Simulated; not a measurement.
# Li3F2 at 10 levels of theory: results, times and hardware

Li3F2 has 5 atoms, and is taken here with a charge of +1 and with spin multiplicity 3, which need not be its ground state. A run at the CCSD(T)/def2-TZVPP level (119 basis functions) finished in 24 s, on 4 threads of an Arm Neoverse V2, building on an earlier run. Every run below took under a minute.

Neighbour distances: Li–F 1.83 to 1.89 Å. Single points, run with an electronic-structure code. Settings: unrestricted; no search from other starts. Each run used 4 threads of an Arm Neoverse V2.

| Method | Basis | Energy (hartree) | Correlation energy (hartree) | Wall time | Notes |
| --- | --- | --- | --- | --- | --- |
| PBE-D4 | def2-TZVP (104 functions) | −221.86880 | – | 1.8 s | started from an earlier run |
| revPBE-D4 | def2-TZVP (104 functions) | −222.06163 | – | 1.6 s | started from an earlier run |
| r²SCAN-D4 | def2-TZVP (104 functions) | −222.01487 | – | 8.0 s | started from an earlier run |
| HF | 6-31G (45 functions) | −221.04116 | – | 0.65 s |  |
| HSE06-D4 | def2-TZVP (104 functions) | −221.83919 | – | 2.6 s | started from an earlier run |
| r²SCAN0-D4 | def2-TZVP (104 functions) | −221.96639 | – | 15 s | started from an earlier run |
| ωB97X-V | def2-TZVP (104 functions) | −221.99659 | – | 10 s | started from an earlier run |
| MP2 | def2-TZVP (104 functions) | −221.70809 | −0.56672 | 1.4 s | 2 frozen orbitals; started from an earlier run |
| RPA@PBE | def2-TZVP (104 functions) | −222.12988 | −1.12841 | 5.5 s | 2 frozen orbitals; started from an earlier run |
| CCSD(T) | def2-TZVPP (119 functions) | −221.74605 | −0.60394 | 24 s | 2 frozen orbitals; started from an earlier run |

No ratio to PBE-D4/def2-TZVP is drawn for the higher levels, because of different settings or a start from an earlier run.

The CCSD(T)/def2-TZVPP run was launched with `dft run in.yaml --threads 4 --pin off --events-out ev --progress --plain --max-ram 3916MiB`.

Each time is the wall time of a single run on a host shared with other jobs, which makes it rough. The program was a development build of December 2026, and later builds may differ in speed. Results belong to these settings; their convergence is not shown here.
